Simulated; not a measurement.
Timings for SiSbNH2F: HF and r²SCAN

SiSbNH2F (SMILES N[Si]#[Sb+][F]) has 6 atoms, and is taken here with a charge of +1 and with spin multiplicity 1. A run at the r²SCAN-D4/def2-SVP level (82 basis functions) needed 1.5 s, on 2 threads of an Arm Neoverse V2. Every run below took under ten seconds.

Neighbour distances: Si–Sb 2.52 Å, Sb–F 2.03 Å, Si–N 1.68 Å, N–H 1.02 Å. Single points, computed with an electronic-structure code. Hardware for each run: 2 threads of an Arm Neoverse V2.

Method     Basis                    Energy (hartree)  HOMO–LUMO gap (eV)  Wall time  Notes
r²SCAN-D4  def2-SVP (82 functions)  −685.03350        1.78                1.5 s      no search from other starts; core potential
HF         STO-3G (48 functions)    −6689.65278       –                   0.36 s

No cost ratio is given, since the runs differ in settings.

The r²SCAN-D4/def2-SVP run was launched with:
    dft run input.yaml --threads 2 --pin off --max-ram 4350MiB --events-out events.jsonl --progress --plain --runs-dir runs

Times are wall-clock times, each measured once on a shared host, where other jobs can slow it. The times of the program are those of a development build of December 2026. Unless noted, its times include a search for a lower state from other starts. Results belong to these settings; their convergence is not shown here.
